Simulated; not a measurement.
# How long does PBE0 take for SiHF4?

SiHF4 has 6 atoms, and is taken here as neutral and with spin multiplicity 2. A geometry optimisation at the PBE0-D4/6-31G* level (81 basis functions) took 16 s, on 2 threads of an Arm Neoverse V2. Every run below took under a minute.

Neighbour distances at the start: Si–F 1.61 to 1.62 Å, F–H 0.94 Å. No bond of normal length joins SiF3 and HF, which come within 2.01 Å. Geometry optimisation, run with an electronic-structure code. Settings: 6-31G* (81 functions); unrestricted. PBE0-D4 took 16 s on 2 threads of an Arm Neoverse V2. Result: energy −689.05940 hartree, dipole 1.47 D.

Neighbour distances at the start: Si–F 1.64 Å, F–H 0.93 Å. No bond of normal length joins SiF3 and HF, which come within 2.79 Å. Geometry optimisation, run with an electronic-structure code. Settings: cc-pVDZ (79 functions); unrestricted. B3LYP-D4 took 5.9 s on 2 threads of an Intel Xeon 6975P-C (Granite Rapids). Result: energy −689.59931 hartree, dipole 3.93 D.

The PBE0-D4/6-31G* run was launched with `dft run input.yaml --threads 2 --pin off --max-ram 3072MiB --backend cpu --events-out ev --progress --plain --runs-dir out`.

Times are wall-clock times, each measured once on a shared host, where other jobs can slow it. The times of the program are those of a development build of December 2026. Unless noted, its times include a search for a lower state from other starts. The results hold for the settings shown, and need not be converged.
